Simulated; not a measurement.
Timings for ZrRu34: LDA, r²SCAN and more

The system is a supercell of composition ZrRu34. A run at the r²SCAN level (35 atoms, 2×2×2 k mesh) needed 6.6 s, on one NVIDIA H100 GPU and 2 threads of an AMD EPYC 7R13 (Zen 3). Every run below took under ten seconds.

Cell: 35 atoms, edges of 8.168, 8.168 and 8.574 Å, angles of 90°, 90° and 120°, 14.15 Å³ per atom. Single points with forces, run with an electronic-structure code. Settings: a 2×2×2 k mesh; no spin polarisation. Each one ran with one NVIDIA H100 GPU and 2 threads of an AMD EPYC 7R13 (Zen 3).

Method  Basis                         Gap (eV)  Largest force (eV/Å)  Wall time
LDA     PAW (an earlier set), 420 eV  none      0.201                 5.1 s
PBEsol  PAW (an earlier set), 420 eV  none      0.145                 4.0 s
r²SCAN  PAW (an earlier set), 500 eV  none      0.148                 6.6 s

No ratio to LDA is drawn for r²SCAN, since the runs differ in settings.

Each time is the wall time of a single run on a shared host, where other jobs can slow it. Other jobs may have used the GPU too. The times of the program are those of a development build of December 2026. Results belong to these settings; their convergence is not shown here.
